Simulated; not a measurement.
# Timings for CH4SeZn: r²SCAN and PBE0

CH4SeZn (SMILES [CH3][Zn][SeH]) has 7 atoms, and is taken here as neutral and with spin multiplicity 3, which need not be its ground state. A run at the PBE0/def2-TZVPD level (181 basis functions) needed 26 s, on 2 threads of an Arm Neoverse V1.

Neighbour distances: Zn–Se 2.31 Å, Zn–C 1.95 Å, Se–H 1.47 Å, C–H 1.10 Å. Single point, run with an electronic-structure code. Settings: def2-TZVPD (181 functions); unrestricted. PBE0 took 26 s on 2 threads of an Arm Neoverse V1. Result: energy −4220.75818 hartree.

Another geometry was used too. Neighbour distances: Zn–Se 2.38 Å, Zn–C 2.01 Å, Se–H 1.43 Å, C–H 1.08 to 1.09 Å. Single point, computed with an electronic-structure code. Settings: def2-SVP (97 functions); unrestricted; no search from other starts. r²SCAN-D4 took 5.7 s on 2 threads of an Arm Neoverse V1. Result: energy −4220.69879 hartree.

The PBE0/def2-TZVPD run was launched with `dft run input.yaml --threads 2 --pin off --max-ram 4350MiB --events-out events.jsonl --progress --plain --runs-dir runs`.

Times are wall-clock times, each measured once on a host shared with other jobs, which makes it rough. The times of the program are those of a development build of December 2026. Unless noted, its times include a search for a lower state from other starts. Results belong to these settings; their convergence is not shown here.
